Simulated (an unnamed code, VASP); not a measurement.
# Li3Ag at 2 levels of theory: results, times and hardware

The system is a crystal of composition Li3Ag. A relaxation of cell and atoms at the r²SCAN level (8 atoms, 12×12×8 k mesh) finished in 8.9 min in the unnamed code, on 1 thread of an Arm Neoverse N1.

Starting cell: 8 atoms, space group P6_3/mmc, edges of 5.753, 5.753 and 4.618 Å, angles of 90°, 90° and 120°, 16.55 Å³ per atom. Relaxation of cell and atoms, run with the unnamed code. Settings: plane waves to 500 eV with PAW; a 12×12×8 k mesh; no spin polarisation. r²SCAN took 8.9 min on 1 thread of an Arm Neoverse N1. Result: relaxed volume 16.91 Å³/atom, no gap.

Starting cell: 8 atoms, space group P6_3/mmc, edges of 5.757, 5.757 and 4.610 Å, angles of 90°, 90° and 120°, 16.54 Å³ per atom. Relaxation of cell and atoms, computed with VASP 6.6.1. Settings: plane waves to 750 eV with PAW (Ag, Li_sv); an 8×8×9 k mesh; no spin polarisation; PBEsol, with 1 MPI rank on an AMD EPYC (Zen 5). Result: relaxed volume 16.32 Å³/atom, no gap.

The r²SCAN run was launched with `dft run input.yaml --threads 1 --pin off --max-ram 2560MiB --backend cpu --events-out ev --progress --plain --runs-dir out`.

Times are wall-clock times, each measured once on a host shared with other jobs, which makes it rough. The times of the unnamed code are those of a development build of December 2026. Results belong to these settings; their convergence is not shown here.
